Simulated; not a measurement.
# The cost of calculations on CH6FSiSn

CH6FSiSn has 10 atoms, and is taken here with a charge of +1 and with spin multiplicity 1. A run at the CCSD(T)/def2-SVP level (102 basis functions) took 5.1 s, on 2 threads of an Intel Xeon 6975P-C (Granite Rapids). Every run below took under ten seconds.

Neighbour distances include: Sn–Si 3.05 Å, Sn–F 2.29 Å, Sn–C 2.19 Å, Si–F 1.76 Å. Single points, run with an electronic-structure code. Settings: core potential. Each run used 2 threads of an Intel Xeon 6975P-C (Granite Rapids).

| Method | Basis | Energy (hartree) | Correlation energy (hartree) | Wall time | Notes |
| --- | --- | --- | --- | --- | --- |
| MP2 | def2-TZVPP (238 functions) | −643.80621 | −0.85461 | 3.9 s | 11 frozen orbitals |
| CCSD(T) | def2-SVP (102 functions) | −643.25393 | −0.58618 | 5.1 s | 11 frozen orbitals |

No ratio is drawn from the two times, since the runs differ in settings.

The CCSD(T)/def2-SVP run was launched with `dft run input.yaml --threads 2 --pin off --max-ram 4350MiB --events-out events.jsonl --progress --plain --runs-dir runs`.

Each time is the wall time of a single run on a host shared with other jobs, which makes it rough. The program was a development build of December 2026, and later builds may differ in speed. Unless noted, its times include a search for a lower state from other starts. The results hold for the settings shown, and need not be converged.
